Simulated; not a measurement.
# What PBE and PBE0 cost for C12H20F6N2O4S2

C12H20F6N2O4S2 has 46 atoms, and is taken here with a charge of +1 and with spin multiplicity 2. A run at the PBE0-D4/def2-TZVP level (938 basis functions) needed 28 s, on one NVIDIA H100 GPU and 2 threads of an AMD EPYC 7R13 (Zen 3). Every run below took under a minute.

Neighbour distances include: S–O 1.48 to 1.49 Å, N–S 1.64 to 1.65 Å, C–S 1.90 Å, C–F 1.35 to 1.36 Å. No bond of normal length joins C9H20N and C3F6NO4S2, which come within 2.15 Å. Single points, computed with an electronic-structure code. Settings: def2-TZVP (938 functions); unrestricted; no search from other starts; density fitting. Each one ran with one NVIDIA H100 GPU and 2 threads of an AMD EPYC 7R13 (Zen 3).

| Method | Energy (hartree) | Wall time | Notes |
| --- | --- | --- | --- |
| PBE-D4 | −2273.52430 | 13 s | started from an earlier run |
| BHLYP-D4 | −2274.64830 | 16 s | started from an earlier run |
| PBE0-D4 | −2273.58155 | 28 s |  |

No ratio to PBE-D4 is drawn for BHLYP-D4 or PBE0-D4, because of different settings or a start from an earlier run.

The PBE0-D4 run was launched with `dft run in.yaml --threads 2 --pin off --events-out ev --progress --plain --max-ram 22528MiB --backend cuda --devices 0, --max-vram 18GiB`.

Each time is the wall time of a single run on a host shared with other jobs, which makes it rough. Other jobs may have used the GPU too. The times of the program are those of a development build of December 2026. The results hold for the settings shown, and need not be converged.
